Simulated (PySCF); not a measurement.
# Timings for C5H11BFP: KT3 and PBE0

C5H11BFP (SMILES [BH3-][P+]1(C=C)CC(F)C1) has 19 atoms, and is taken here as neutral and with spin multiplicity 1. An NMR calculation at the PBE0/pcSseg-1 level (198 basis functions) took 38 s in PySCF, on 1 thread of an Arm Neoverse V2. Every run below took under a minute.

Neighbour distances include: C–P 1.81 to 1.87 Å, B–P 1.92 Å, C–F 1.38 Å, C–C 1.32 to 1.53 Å. NMR calculations with field gradients, run with PySCF 2.14.0 (with in-house routines). Settings: density fitting. Each run used 1 thread of an Arm Neoverse V2.

| Method | Basis | Mean C shielding (ppm) | Mean H shielding (ppm) | HOMO–LUMO gap (eV) | Wall time | Notes |
| --- | --- | --- | --- | --- | --- | --- |
| KT3 | pcSseg-0 (98 functions) | 103.1 | 29.60 | 5.26 | 16 s |  |
| PBE0 | pcSseg-1 (198 functions) | 96.3 | 28.15 | 7.18 | 38 s | also fields on a grid |

No ratio is drawn from the two times, since the runs differ in settings.

Each time is the wall time of a single run on a host shared with other jobs, which makes it rough. Results belong to these settings; their convergence is not shown here.
